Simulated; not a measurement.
# What r²SCAN and CCSD(T) cost for C5H8O2

C5H8O2 (SMILES C=C(O)C=COC) has 15 atoms, and is taken here as neutral and with spin multiplicity 1. A run at the CCSD(T)/def2-SVP level (138 basis functions) needed 31 s, on 2 threads of an Intel Xeon Platinum 8488C (Sapphire Rapids). Every run below took under a minute.

Neighbour distances: C–O 1.36 to 1.42 Å, C–C 1.34 to 1.47 Å, O–H 0.97 Å, C–H 1.09 to 1.10 Å. Single points, computed with an electronic-structure code. Hardware for each run: 2 threads of an Intel Xeon Platinum 8488C (Sapphire Rapids).
- MP2 (def2-TZVPP, 329 functions; 7 frozen orbitals): 11 s; energy −345.09406 hartree, correlation energy −1.29023 hartree
- CCSD(T) (def2-SVP, 138 functions; 7 frozen orbitals): 31 s; energy −344.53988 hartree, correlation energy −1.13391 hartree

No ratio is drawn from the two times, since the runs differ in settings.

Another geometry was used too. Neighbour distances: C–O 1.36 to 1.41 Å, C–C 1.34 to 1.46 Å, O–H 0.97 Å, C–H 1.07 to 1.09 Å. Single point, run with an electronic-structure code. Settings: def2-SVP (138 functions); no search from other starts. r²SCAN-D4 took 1.6 s on 2 threads of an Intel Xeon Platinum 8488C (Sapphire Rapids). Result: energy −345.28984 hartree, HOMO–LUMO gap 3.79 eV.

The CCSD(T)/def2-SVP run was launched with `dft run input.yaml --threads 2 --pin off --max-ram 5220MiB --events-out events.jsonl --progress --plain --runs-dir runs`.

Times are wall-clock times, each measured once on a shared host, where other jobs can slow it. The times of the program are those of a development build of December 2026. Unless noted, its times include a search for a lower state from other starts. The results hold for the settings shown, and need not be converged.
